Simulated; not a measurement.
# What PBE and CCSD(T) cost for BSi9H12Cl3

BSi9H12Cl3 has 25 atoms, and is taken here as neutral and with spin multiplicity 1. A run at the CCSD(T)/def2-TZVP level (486 basis functions) took 66 s, on one NVIDIA H100 GPU and 4 threads of an AMD EPYC 7R13 (Zen 3). Every run below took under five minutes.

Neighbour distances include: Si–Cl 2.09 Å, Si–Si 2.35 to 2.38 Å, B–Cl 1.75 Å, B–Si 2.01 Å. Single points, run with an electronic-structure code. Each one ran with one NVIDIA H100 GPU and 4 threads of an AMD EPYC 7R13 (Zen 3).

| Method | Basis | Energy (hartree) | Dipole (D) | Wall time | Notes |
| --- | --- | --- | --- | --- | --- |
| LDA | def2-TZVPP | −4003.25873 | 1.88 | 6.1 s | also forces |
| PBE-D4 | def2-TZVPP | −4016.55389 | 1.73 | 5.5 s | also forces |
| B97M-V | def2-TZVPP | −4017.46092 | 1.56 | 8.3 s | also forces |
| r²SCAN-D4 | def2-TZVPP | −4018.12878 | 1.91 | 9.6 s | also forces |
| B3LYP-D4 | def2-TZVPP | −4018.73744 | 1.95 | 11 s | also forces |
| PBE0-D4 | def2-TZVPP | −4016.92521 | 1.98 | 6.4 s | also forces |
| ωB97M-V | def2-TZVPP | −4018.15960 | 1.94 | 10 s | also forces |
| PBE-QIDH | def2-TZVPP | −4015.84643 | – | 8.5 s |  |
| MP2 | def2-TZVPP | −4012.61285 | – | 6.6 s |  |
| CCSD(T) | def2-TZVP (486 functions) | −4012.82814 | – | 66 s |  |

No ratio to PBE-D4/def2-TZVPP is drawn for the higher levels, because of different settings or a GPU on a shared host.

Each time is the wall time of a single run on a host shared with other jobs, which makes it rough. Other jobs may have used the GPU too. The program was a development build of December 2026, and later builds may differ in speed. Unless noted, its times include a search for a lower state from other starts. Results belong to these settings; their convergence is not shown here.
